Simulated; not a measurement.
# Timings for C2H6BLi: PBE, CCSD(T) and more

C2H6BLi has 10 atoms, and is taken here as neutral and with spin multiplicity 1. A run at the CCSD(T)/def2-TZVPP level (196 basis functions) finished in 56 s, on 2 threads of an Arm Neoverse V1. Every run below took under a minute.

Neighbour distances include: B–C 1.46 to 1.62 Å, Li–C 2.01 to 2.17 Å, Li–B 2.13 Å, C–H 1.08 to 1.11 Å. Single points, computed with an electronic-structure code. Settings: def2-TZVPP (196 functions). Each one ran with 2 threads of an Arm Neoverse V1.

| Method | Energy (hartree) | Correlation energy (hartree) | HOMO–LUMO gap (eV) | Wall time | Notes |
| --- | --- | --- | --- | --- | --- |
| PBE-D4 | −112.05228 | – | – | 2.4 s |  |
| r²SCAN-D4 | −112.15955 | – | – | 4.4 s |  |
| B3LYP-D4 | −112.26236 | – | – | 3.0 s |  |
| PBE0-D4 | −112.07857 | – | 4.54 | 2.8 s |  |
| ωB97M-V | −112.15772 | – | – | 10 s |  |
| CCSD(T) | −111.96638 | −0.57583 | – | 56 s | 3 frozen orbitals |

With matching settings and hardware, r²SCAN-D4 took about 1.8 times as long as PBE-D4, ωB97M-V about 4.2 times and CCSD(T) about 24 times.

The CCSD(T) run was launched with `dft run in.yaml --threads 2 --pin off --events-out ev --progress --plain --max-ram 4352MiB`.

Each time is the wall time of a single run on a shared host, where other jobs can slow it. The program was a development build of December 2026, and later builds may differ in speed. Unless noted, its times include a search for a lower state from other starts. The results hold for the settings shown, and need not be converged.
